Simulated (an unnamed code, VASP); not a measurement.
# How long does HSE06 take for Be4Zn4Te4S4?

The system is an interface cell of composition Be4Zn4Te4S4. A run at the HSE06 level (16 atoms, 6×4×2 k mesh) took 4.8 min in the unnamed code, on 4 threads of an Intel Xeon Platinum 8559C (Emerald Rapids).

Cell: 16 atoms, edges of 4.005, 5.665 and 15.527 Å, angles of 90°. Single points, computed with the unnamed code. Settings: no spin polarisation. Each run used 4 threads of an Intel Xeon Platinum 8559C (Emerald Rapids).

| Method | Basis | k mesh | Gap (eV) | Largest force (eV/Å) | Wall time | Notes |
| --- | --- | --- | --- | --- | --- | --- |
| r²SCAN | PAW (an earlier set), 500 eV | 6×6×2 | 1.82 | 0.136 | 41 s | also forces and fields on a grid |
| HSE06 | PAW (an earlier set), 420 eV | 6×4×2 | 2.26 | – | 4.8 min |  |

No ratio is drawn from the two times, since the runs differ in settings.

The cell is the same as above. Single point with forces, stress and fields on a grid, computed with VASP 6.6.1. Settings: plane waves to 520 eV with PAW (Be, S, Te, Zn); a 6×6×2 k mesh; no spin polarisation. PBE result: gap 1.38 eV, largest force 0.007 eV/Å.

The HSE06 run was launched with `dft run input.yaml --threads 4 --pin off --max-ram 12288MiB --backend cpu --events-out ev --progress --plain --runs-dir out`.

Times are wall-clock times, each measured once on a host shared with other jobs, which makes it rough. The times of the unnamed code are those of a development build of December 2026. Gaps lie between the cell's highest filled and lowest empty level on the k mesh. The results hold for the settings shown, and need not be converged.
